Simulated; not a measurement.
# How long does r²SCAN take for C4H6N2SSe?

C4H6N2SSe (SMILES CSCc1cn[se]n1) has 14 atoms, and is taken here as neutral and with spin multiplicity 1. A run at the r²SCAN-D4/def2-SVP level (164 basis functions) took 2.2 s, on 4 threads of an Arm Neoverse V2. Every run below took under ten seconds.

Neighbour distances include: N–Se 1.77 Å, C–S 1.81 to 1.84 Å, C–N 1.30 to 1.31 Å, C–C 1.42 to 1.48 Å. Single points, computed with an electronic-structure code. Hardware for each run: 4 threads of an Arm Neoverse V2.

| Method | Basis | Energy (hartree) | Wall time | Notes |
| --- | --- | --- | --- | --- |
| r²SCAN-D4 | def2-SVP (164 functions) | −3064.46175 | 2.2 s | no search from other starts |
| HF | STO-3G (63 functions) | −3027.29702 | 0.36 s |  |

No cost ratio is given, since the runs differ in settings.

The r²SCAN-D4/def2-SVP run was launched with `dft run input.yaml --threads 4 --pin off --max-ram 7830MiB --events-out events.jsonl --progress --plain --runs-dir runs`.

Times are wall-clock times, each measured once on a host shared with other jobs, which makes it rough. The program was a development build of December 2026, and later builds may differ in speed. Unless noted, its times include a search for a lower state from other starts. Results belong to these settings; their convergence is not shown here.
